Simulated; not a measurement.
# Timings for Ba4ZrSn3O12: PBEsol and HSE06

The system is a periodic cell of composition Ba4ZrSn3O12. A run at the HSE06+SOC level (40 atoms, 1×1×1 k mesh) took 12 min, on 7 threads of an Arm Neoverse V2.

Cell: 40 atoms, edges of 8.273 Å, angles of 90°, 14.15 Å³ per atom. Single point with forces, populations and analysis of states, computed with an electronic-structure code. Settings: plane waves to 420 eV with PAW; a 1×1×1 k mesh; noncollinear spin. HSE06+SOC took 12 min on 7 threads of an Arm Neoverse V2. Result: gap 3.65 eV, largest force 0.209 eV/Å.

Starting cell: 40 atoms, space group P1, edges of 8.267 Å, angles of 90°, 14.12 Å³ per atom. Relaxation of the atoms and part of the cell, computed with an electronic-structure code. Further output: populations. Settings: plane waves to 420 eV with PAW; a 1×1×1 shifted k mesh; no spin polarisation; symmetry off. PBEsol took 35 s on 7 threads of an Arm Neoverse V2. Result: relaxed volume 14.15 Å³/atom, gap 3.23 eV.

Each time is the wall time of a single run on a host shared with other jobs, which makes it rough. The times of the program are those of a development build of December 2026. With spin, its times can include a search for a lower state. Gaps are read on the k mesh, which can miss the band edges. The 1×1×1 mesh is coarse, and a denser one would cost more. Results belong to these settings; their convergence is not shown here.
